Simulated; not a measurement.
Sn3Si3H12 at 2 levels of theory: results, times and hardware

Sn3Si3H12 has 18 atoms, and is taken here as neutral and with spin multiplicity 3, which need not be its ground state. A run at the PBE0-D4/def2-SVP level (192 basis functions) needed 21 s, on 4 threads of an Arm Neoverse V2.

Neighbour distances: Sn–Si 2.58 Å, Sn–H 1.72 Å, Si–H 1.50 Å. Single points, computed with an electronic-structure code. Settings: def2-SVP (192 functions); unrestricted; no search from other starts; core potential. Each one ran with 4 threads of an Arm Neoverse V2.

Method   Energy (hartree)  Wall time  Notes
PBE-D4   −1517.66683       24 s       started from an earlier run
PBE0-D4  −1517.78913       21 s

No cost ratio is given, since the runs differ in settings.

The PBE0-D4 run was launched with:
    dft run in.yaml --threads 4 --pin off --events-out ev --progress --plain --max-ram 4787MiB

Times are wall-clock times, each measured once on a shared host, where other jobs can slow it. The times of the program are those of a development build of December 2026. The results hold for the settings shown, and need not be converged.
